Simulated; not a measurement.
# The cost of calculations on Si3HOF

Si3HOF has 6 atoms, and is taken here as neutral and with spin multiplicity 1. A run at the r²SCAN-D4/def2-SVP level (87 basis functions) needed 1.6 s, on 1 thread of an Intel Xeon 6975P-C (Granite Rapids).

Neighbour distances: Si–Si 2.18 Å, Si–F 1.66 Å, Si–O 1.58 to 1.68 Å, Si–H 1.48 Å. Single points, computed with an electronic-structure code. Each one ran with 1 thread of an Intel Xeon 6975P-C (Granite Rapids).

| Method | Basis | Energy (hartree) | HOMO–LUMO gap (eV) | Wall time | Notes |
| --- | --- | --- | --- | --- | --- |
| r²SCAN-D4 | def2-SVP (87 functions) | −1043.56880 | 1.05 | 1.6 s | no search from other starts |
| HF | STO-3G (38 functions) | −1029.13579 | – | 0.24 s |  |

No cost ratio is given, since the runs differ in settings.

The r²SCAN-D4/def2-SVP run was launched with `dft run input.yaml --threads 1 --pin off --max-ram 2610MiB --events-out events.jsonl --progress --plain --runs-dir runs`.

Each time is the wall time of a single run on a host shared with other jobs, which makes it rough. The program was a development build of December 2026, and later builds may differ in speed. Unless noted, its times include a search for a lower state from other starts. The results hold for the settings shown, and need not be converged.
